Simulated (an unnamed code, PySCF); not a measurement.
# C6H6O2: results and run times by method

C6H6O2 (SMILES Cc1cccc(=O)o1) has 14 atoms, and is taken here as neutral and with spin multiplicity 1. A run at the CCSD(T)/def2-SVP level (142 basis functions) needed 1.7 min in the unnamed code, on 2 threads of an Intel Xeon at 2.5 GHz (Skylake/Cascade Lake).

Neighbour distances: C–O 1.20 to 1.41 Å, C–C 1.36 to 1.49 Å, C–H 1.09 to 1.10 Å. Single points, run with the unnamed code. Each run used 2 threads of an Intel Xeon at 2.5 GHz (Skylake/Cascade Lake).

| Method | Basis | Energy (hartree) | Correlation energy (hartree) | Wall time | Notes |
| --- | --- | --- | --- | --- | --- |
| MP2 | def2-TZVPP (332 functions) | −381.97499 | −1.40730 | 43 s | 8 frozen orbitals |
| CCSD(T) | def2-SVP (142 functions) | −381.36415 | −1.23260 | 1.7 min | 8 frozen orbitals |

No ratio is drawn from the two times, since the runs differ in settings.

Another geometry was used too. Neighbour distances: C–O 1.20 to 1.38 Å, C–C 1.35 to 1.49 Å, C–H 1.08 to 1.09 Å. TDDFT calculation with polarisability and fields on a grid, computed with PySCF 2.14.0 (with in-house routines). Settings: def2-SVPD (214 functions); density fitting; PBE0 (6 singlets and 2 triplets). Result: lowest singlet excitation 4.47 eV, HOMO–LUMO gap 5.14 eV.

Another geometry was used too. Neighbour distances: C–O 1.20 to 1.39 Å, C–C 1.35 to 1.49 Å, C–H 1.08 to 1.09 Å. Single point, run with the unnamed code. Settings: def2-SVP (142 functions); no search from other starts. r²SCAN-D4 took 5.1 s on 2 threads of an Intel Xeon at 2.5 GHz (Skylake/Cascade Lake). Result: energy −382.20127 hartree, HOMO–LUMO gap 3.56 eV.

The CCSD(T)/def2-SVP run was launched with `dft run input.yaml --threads 2 --pin off --max-ram 5220MiB --events-out events.jsonl --progress --plain --runs-dir runs`.

Times are wall-clock times, each measured once on a host shared with other jobs, which makes it rough. The times of the unnamed code are those of a development build of December 2026. Unless noted, its times include a search for a lower state from other starts. The results hold for the settings shown, and need not be converged.
